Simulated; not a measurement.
# GeSF3 at 4 levels of theory: results, times and hardware

GeSF3 (SMILES F[S][Ge-]([F])[F]) has 5 atoms, and is taken here with a charge of −1 and with spin multiplicity 1. A run at the CCSD(T)/def2-SVPD level (134 basis functions) needed 30 s, on 2 threads of an Intel Xeon Platinum 8259CL (Cascade Lake).

Neighbour distances: Ge–S 2.42 Å, Ge–F 1.83 Å, S–F 1.70 Å. Single points, run with an electronic-structure code. Hardware for each run: 2 threads of an Intel Xeon Platinum 8259CL (Cascade Lake).
- PBE0 (def2-TZVPD, 220 functions; also forces): 8.7 s; energy −2774.35169 hartree, HOMO–LUMO gap 4.60 eV
- MP2 (def2-TZVPPD, 225 functions; 17 frozen orbitals): 7.8 s; energy −2772.67536 hartree, correlation energy −1.18417 hartree
- CCSD(T) (def2-SVPD, 134 functions; 17 frozen orbitals): 30 s; energy −2771.73203 hartree, correlation energy −1.00128 hartree

No ratio to PBE0/def2-TZVPD is drawn for MP2/def2-TZVPPD or CCSD(T)/def2-SVPD, since the runs differ in settings.

Another geometry was used too. Neighbour distances: Ge–S 2.45 Å, Ge–F 1.94 Å, S–F 1.72 Å. Single point, run with an electronic-structure code. Settings: def2-SVPD (134 functions); no search from other starts. r²SCAN-D4 took 2.2 s on 2 threads of an Intel Xeon Platinum 8259CL (Cascade Lake). Result: energy −2774.12724 hartree, HOMO–LUMO gap 3.00 eV.

The CCSD(T)/def2-SVPD run was launched with `dft run input.yaml --threads 2 --pin off --max-ram 4350MiB --events-out events.jsonl --progress --plain --runs-dir runs`.

Each time is the wall time of a single run on a shared host, where other jobs can slow it. The times of the program are those of a development build of December 2026. Unless noted, its times include a search for a lower state from other starts. The results hold for the settings shown, and need not be converged.
